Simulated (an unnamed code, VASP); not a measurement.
# The cost of calculations on NiC2

The system is a crystal of composition NiC2. A relaxation of cell and atoms at the r²SCAN level (3 atoms, 8×8×8 k mesh) needed 50 s in the unnamed code, on 1 thread of an Arm Neoverse V1.

Starting cell: 3 atoms, space group Fm-3m, edges of 3.515 Å, angles of 60°, 10.23 Å³ per atom. Relaxation of cell and atoms, computed with the unnamed code. Further output: populations. Settings: plane waves to 500 eV with PAW; an 8×8×8 k mesh; spin-polarised. r²SCAN took 50 s on 1 thread of an Arm Neoverse V1. Result: relaxed volume 8.19 Å³/atom, no gap.

Starting cell: 3 atoms, space group Fm-3m, edges of 3.296 Å, angles of 60°, 8.44 Å³ per atom. Relaxation of cell and atoms, run with VASP 6.6.1. Settings: plane waves to 600 eV with PAW (C, Ni); an 8×8×8 k mesh; no spin polarisation; PBEsol. Result: relaxed volume 8.03 Å³/atom, no gap.

A busy host probably lengthened the run of PBEsol.

The r²SCAN run was launched with `dft run input.yaml --threads 1 --pin off --max-ram 2560MiB --backend cpu --events-out ev --progress --plain --runs-dir out`.

Each time is the wall time of a single run on a host shared with other jobs, which makes it rough. The unnamed code was a development build of December 2026, and later builds may differ in speed. With spin, its times can include a search for a lower state. Some runs may not have reached the lowest state. The results hold for the settings shown, and need not be converged.
